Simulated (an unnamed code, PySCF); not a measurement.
What CCSD(T) cost for SiBr3

SiBr3 has 4 atoms, and is taken here with a charge of −1 and with spin multiplicity 1.

Neighbour distances: Si–Br 2.42 Å. Single points, computed with the unnamed code. Settings: no search from other starts. Each run used 4 threads of an Arm Neoverse V1.

Method      Basis                       Energy (hartree)  Correlation energy (hartree)  HOMO–LUMO gap (eV)  Wall time  Notes
LDA         def2-TZVPD (214 functions)  −8000.37103       –                             3.68                1.9 s      started from an earlier run
BLYP-D4     def2-TZVPD (214 functions)  −8012.28011       –                             3.66                4.0 s      started from an earlier run
r²SCAN-D4   def2-TZVPD (214 functions)  −8012.11802       –                             4.18                6.5 s      started from an earlier run
HF          6-31G (94 functions)        −8005.22829       –                             10.72               1.1 s
PBE0-D4     def2-TZVPD (214 functions)  −8011.18022       –                             5.26                7.0 s      started from an earlier run
r²SCAN0-D4  def2-TZVPD (214 functions)  −8012.11021       –                             5.59                9.5 s      started from an earlier run
ωB97M-V     def2-TZVPD (214 functions)  −8011.74451       –                             7.69                17 s       started from an earlier run
B2PLYP      def2-TZVPD (214 functions)  −8010.91820       –                             –                   9.0 s      32 frozen orbitals; started from an earlier run
MP2         def2-TZVPD (214 functions)  −8007.33174       −0.94556                      –                   5.5 s      32 frozen orbitals; started from an earlier run
RPA@PBE     def2-TZVPD (214 functions)  −8007.74136       −1.41710                      –                   6.0 s      32 frozen orbitals; started from an earlier run
CCSD(T)     def2-SVPD (147 functions)   −8006.19340       −0.84471                      –                   14 s       32 frozen orbitals; started from an earlier run

No ratio to LDA/def2-TZVPD is drawn for the higher levels, because of different settings or a start from an earlier run.

Another geometry was used too. Neighbour distances: Si–Br 2.38 Å. Single points, computed with PySCF 2.14.0. Settings: def2-TZVPPD (219 functions); density fitting. Each one ran with 2 threads of an Arm Neoverse V2.

Method     Energy (hartree)  Correlation energy (hartree)  HOMO–LUMO gap (eV)  Notes
PBE-D4     −8010.89186       –                             3.71
r²SCAN-D4  −8012.11820       –                             4.23
B3LYP-D4   −8012.30261       –                             4.83
B2PLYP     −8010.81290       –                             –                   47 frozen orbitals
MP2        −8006.99035       −0.60389                      –                   47 frozen orbitals
CCSD(T)    −8007.06680       −0.68034                      –                   47 frozen orbitals

MP2 gives 89 % of the correlation energy of CCSD(T).

The CCSD(T)/def2-TZVPPD run was launched with:
    python input.py

Times are wall-clock times, each measured once on a shared host, where other jobs can slow it. The times of the unnamed code are those of a development build of December 2026. Results belong to these settings; their convergence is not shown here.
